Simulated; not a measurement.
# Timings for C3H4Ca: HF and r²SCAN

C3H4Ca has 8 atoms, and is taken here as neutral and with spin multiplicity 1. A run at the r²SCAN-D4/def2-SVP level (86 basis functions) took 3.3 s, on 2 threads of an Intel Xeon at 2.5 GHz (Skylake/Cascade Lake). Every run below took under ten seconds.

Neighbour distances: Ca–C 2.31 to 3.10 Å, C–C 1.32 to 1.52 Å, C–H 1.09 to 1.11 Å. Single points, computed with an electronic-structure code. Hardware for each run: 2 threads of an Intel Xeon at 2.5 GHz (Skylake/Cascade Lake).
- r²SCAN-D4 (def2-SVP, 86 functions; no search from other starts): 3.3 s; energy −793.88626 hartree, HOMO–LUMO gap 0.65 eV
- HF (STO-3G, 32 functions): 0.53 s; energy −784.33122 hartree

No ratio is drawn from the two times, since the runs differ in settings.

The r²SCAN-D4/def2-SVP run was launched with `dft run input.yaml --threads 2 --pin off --max-ram 4350MiB --events-out events.jsonl --progress --plain --runs-dir runs`.

Times are wall-clock times, each measured once on a shared host, where other jobs can slow it. The times of the program are those of a development build of December 2026. Unless noted, its times include a search for a lower state from other starts. The results hold for the settings shown, and need not be converged.
